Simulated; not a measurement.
# CH6HfO3 at 2 levels of theory: results, times and hardware

CH6HfO3 has 11 atoms, and is taken here with a charge of −1 and with spin multiplicity 2. A run at the PBE0/def2-TZVPD level (254 basis functions) finished in 10 s, on 2 threads of an Arm Neoverse V2. Every run below took under a minute.

Neighbour distances: Hf–O 1.93 Å, Hf–C 2.23 Å, O–H 0.95 Å, C–H 1.10 Å. Single point, computed with an electronic-structure code. Settings: def2-SVPD (172 functions); unrestricted; core potential. B3LYP-D4 took 6.5 s on 4 threads of an Intel Xeon Platinum 8488C (Sapphire Rapids). Result: energy −315.43934 hartree.

Neighbour distances: Hf–O 1.93 Å, Hf–C 2.23 Å, O–H 0.95 Å, C–H 1.10 Å. Single point, computed with an electronic-structure code. Settings: def2-TZVPD (254 functions); unrestricted; no search from other starts; core potential. PBE0 took 10 s on 2 threads of an Arm Neoverse V2. Result: energy −315.40785 hartree.

The PBE0/def2-TZVPD run was launched with `dft run input.yaml --threads 2 --pin off --max-ram 5220MiB --events-out events.jsonl --progress --plain --runs-dir runs`.

Times are wall-clock times, each measured once on a shared host, where other jobs can slow it. The program was a development build of December 2026, and later builds may differ in speed. Unless noted, its times include a search for a lower state from other starts. The results hold for the settings shown, and need not be converged.
